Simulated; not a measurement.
# The cost of calculations on C2Mo2

C2Mo2 has 4 atoms, and is taken here as neutral and with spin multiplicity 3, which need not be its ground state. A run at the RPA@PBE/def2-TZVP level (142 basis functions) finished in 8.5 s, on 4 threads of an Arm Neoverse V1, building on an earlier run. Every run below took under a minute.

Neighbour distances: Mo–Mo 2.13 Å, Mo–C 1.98 to 2.10 Å, C–C 1.29 Å. Single points, computed with an electronic-structure code. Settings: def2-TZVP (142 functions); unrestricted; no search from other starts; core potential; started from an earlier run. Hardware for each run: 4 threads of an Arm Neoverse V1.

| Method | Energy (hartree) | Correlation energy (hartree) | Wall time | Notes |
| --- | --- | --- | --- | --- |
| BLYP-D4 | −212.43951 | – | 10 s |  |
| PBE-D4 | −212.45760 | – | 8.0 s |  |
| r²SCAN-D4 | −212.50012 | – | 18 s |  |
| HF | −210.62306 | – | 6.5 s |  |
| HSE06-D4 | −212.34030 | – | 11 s |  |
| PBE0-D4 | −212.34396 | – | 11 s |  |
| r²SCAN0-D4 | −212.36628 | – | 23 s |  |
| RPA@PBE | −212.15163 | −1.69248 | 8.5 s | 2 frozen orbitals |

No ratio to PBE-D4 is drawn for the higher levels, because of a start from an earlier run. ⟨S²⟩ of the unrestricted determinant reaches 4.45, against 2.00 for a pure spin state.

The RPA@PBE run was launched with `dft run in.yaml --threads 4 --pin off --events-out ev --progress --plain --max-ram 3916MiB`.

Times are wall-clock times, each measured once on a host shared with other jobs, which makes it rough. The program was a development build of December 2026, and later builds may differ in speed. The results hold for the settings shown, and need not be converged.
